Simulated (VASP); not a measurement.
# What PBE and r²SCANh cost for B18N18O

The system is a supercell of composition B18N18O with a charge of −2 per cell. A run at the r²SCANh level (37 atoms, 1×1×1 k mesh) needed 5.2 min in VASP, with 1 MPI rank on an Intel Xeon. Every run below took under ten minutes.

Cell: 37 atoms, edges of 7.465, 7.465 and 6.495 Å, angles of 90°, 90° and 120°, 8.47 Å³ per atom. Single points with forces and stress, run with VASP 6.6.1. Settings: a 1×1×1 k mesh; no spin polarisation.
- PBE (plane waves to 520 eV with PAW (B, N, O)): 73 s with 1 MPI rank on an Intel Xeon (Emerald Rapids); largest force 0.040 eV/Å
- r²SCANh (plane waves to 580 eV with PAW (B, N, O); PRECFOCK = Fast): 5.2 min with 1 MPI rank on an Intel Xeon; largest force 0.189 eV/Å

No ratio is drawn from the two times, since the runs differ in hardware and settings. The time of r²SCANh includes a first step with PBE, which took 63 s.

Each step of the r²SCANh run was launched with `mpirun -np 1 vasp_gam > vasp.out`.

Each time is the wall time of a single run on a host shared with other jobs, which makes it rough. The 1×1×1 mesh is coarse, and a denser one would cost more. The results hold for the settings shown, and need not be converged.
